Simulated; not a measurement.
# BSnH4SOF: results and run times by method

BSnH4SOF (SMILES OB(F)[S][SnH3]) has 9 atoms, and is taken here as neutral and with spin multiplicity 1. A run at the CCSD(T)/def2-TZVPP level (241 basis functions) finished in 3.7 min, on 4 threads of an Arm Neoverse V2. Every run below took under five minutes.

Neighbour distances include: Sn–S 2.40 Å, B–S 1.83 Å, B–F 1.33 Å, B–O 1.35 Å. Single points, computed with an electronic-structure code. Settings: core potential. Hardware for each run: 4 threads of an Arm Neoverse V2.

| Method | Basis | Energy (hartree) | Correlation energy (hartree) | HOMO–LUMO gap (eV) | Dipole (D) | Wall time | Notes |
| --- | --- | --- | --- | --- | --- | --- | --- |
| LDA | def2-TZVPP (241 functions) | −811.88933 | – | 4.66 | – | 1.3 s |  |
| revPBE-D4 | def2-TZVPP (241 functions) | −814.98592 | – | 4.83 | – | 1.9 s |  |
| B97M-V | def2-TZVPP (241 functions) | −814.92416 | – | 5.43 | – | 9.5 s |  |
| r²SCAN-D4 | def2-TZVPP (241 functions) | −815.02700 | – | 5.39 | 3.79 | 5.0 s | also forces |
| BHLYP-D4 | def2-TZVPP (241 functions) | −814.91765 | – | 8.70 | – | 3.5 s |  |
| HSE06-D4 | def2-TZVPP (241 functions) | −814.70739 | – | 6.08 | – | 3.5 s |  |
| PBE0-D4 | def2-TZVPP (241 functions) | −814.72605 | – | 6.84 | – | 3.3 s |  |
| B2PLYP | def2-TZVPP (241 functions) | −814.60008 | – | – | – | 6.0 s | 12 frozen orbitals |
| MP2 | def2-QZVPP (443 functions) | −813.84170 | −1.36837 | – | – | 18 s | 12 frozen orbitals |
| RPA@PBE | def2-TZVPP (241 functions) | −814.05667 | −1.67818 | – | – | 6.5 s | 12 frozen orbitals |
| CCSD(T) | def2-TZVPP (241 functions) | −813.60613 | −1.15497 | – | – | 3.7 min | 12 frozen orbitals |

On like hardware and at like settings, B2PLYP/def2-TZVPP took about 4.6 times as long as LDA/def2-TZVPP, RPA@PBE/def2-TZVPP about 5.0 times and CCSD(T)/def2-TZVPP about 170 times. No ratio to LDA/def2-TZVPP is drawn for r²SCAN-D4/def2-TZVPP or MP2/def2-QZVPP, since the runs differ in settings.

The CCSD(T)/def2-TZVPP run was launched with `dft run in.yaml --threads 4 --pin off --events-out ev --progress --plain --max-ram 10444MiB`.

Times are wall-clock times, each measured once on a host shared with other jobs, which makes it rough. The program was a development build of December 2026, and later builds may differ in speed. Unless noted, its times include a search for a lower state from other starts. The results hold for the settings shown, and need not be converged.
